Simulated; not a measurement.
# What PBE and r²SCAN cost for Lu2N3

The system is a crystal of composition Lu2N3. A run at the r²SCAN level (10 atoms, 10×10×4 k mesh) needed 4.3 min, on 1 thread of an Arm Neoverse N1. Every run below took under five minutes.

Cell: 10 atoms, space group P4/nmm, edges of 3.328, 3.328 and 11.167 Å, angles of 90°, 12.37 Å³ per atom. Single points with forces and stress, run with an electronic-structure code. Settings: no spin polarisation. Each run used 1 thread of an Arm Neoverse N1.
- PBE (plane waves to 420 eV with PAW; 6×6×2 mesh): 31 s; no gap, pressure 0.1 GPa, largest force 0.131 eV/Å
- r²SCAN (plane waves to 500 eV with PAW; 10×10×4 mesh): 4.3 min; no gap, pressure −3.3 GPa, largest force 0.091 eV/Å

No ratio is drawn from the two times, since the runs differ in settings.

The r²SCAN run was launched with `dft run input.yaml --threads 1 --pin off --max-ram 2560MiB --backend cpu --events-out ev --progress --plain --runs-dir out`.

Each time is the wall time of a single run on a host shared with other jobs, which makes it rough. The times of the program are those of a development build of December 2026. Results belong to these settings; their convergence is not shown here.
